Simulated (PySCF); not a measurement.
# How long does CCSD(T) take for CH6Ge2?

CH6Ge2 (SMILES [CH2]1[GeH2][GeH2]1) has 9 atoms, and is taken here as neutral and with spin multiplicity 1. A run at the CCSD(T)/pcseg-1 level (98 basis functions) needed 32 s in PySCF, on 1 thread of an Intel Xeon Platinum 8488C (Sapphire Rapids). Every run below took under five minutes.

Neighbour distances: Ge–Ge 2.35 Å, Ge–C 1.99 Å, Ge–H 1.53 Å, C–H 1.09 Å. Single points, run with PySCF 2.14.0. Each one ran with 1 thread of an Intel Xeon Platinum 8488C (Sapphire Rapids).

| Method | Basis | Energy (hartree) | Correlation energy (hartree) | HOMO–LUMO gap (eV) | Dipole (D) | Wall time | Notes |
| --- | --- | --- | --- | --- | --- | --- | --- |
| SVWN5 | aug-cc-pVDZ (149 functions) | −4188.90817 | – | 4.22 | 0.35 | 62 s | also forces |
| TPSS | pcseg-2 (200 functions) | −4195.73270 | – | 4.58 | 0.38 | 4.4 min | also forces |
| HF | def2-SVP (108 functions) | −4191.48143 | – | 11.75 | 0.16 | 15 s | also forces |
| B3LYP | 6-31G* (97 functions) | −4195.19860 | – | 5.74 | 0.40 | 40 s | Cartesian functions; also forces |
| PBE0 | def2-SVP (108 functions) | −4194.54620 | – | 6.37 | 0.30 | 35 s | also forces |
| CCSD(T) | pcseg-1 (98 functions) | −4191.88833 | −0.41667 | – | – | 32 s | 19 frozen orbitals |

On like hardware and at like settings, PBE0/def2-SVP took about 2.3 times as long as HF/def2-SVP. No ratio to HF/def2-SVP is drawn for B3LYP/6-31G* or CCSD(T)/pcseg-1, since the runs differ in settings.

The CCSD(T)/pcseg-1 run was launched with `OMP_NUM_THREADS=1 python run.py`.

Each time is the wall time of a single run on a host shared with other jobs, which makes it rough. Results belong to these settings; their convergence is not shown here.
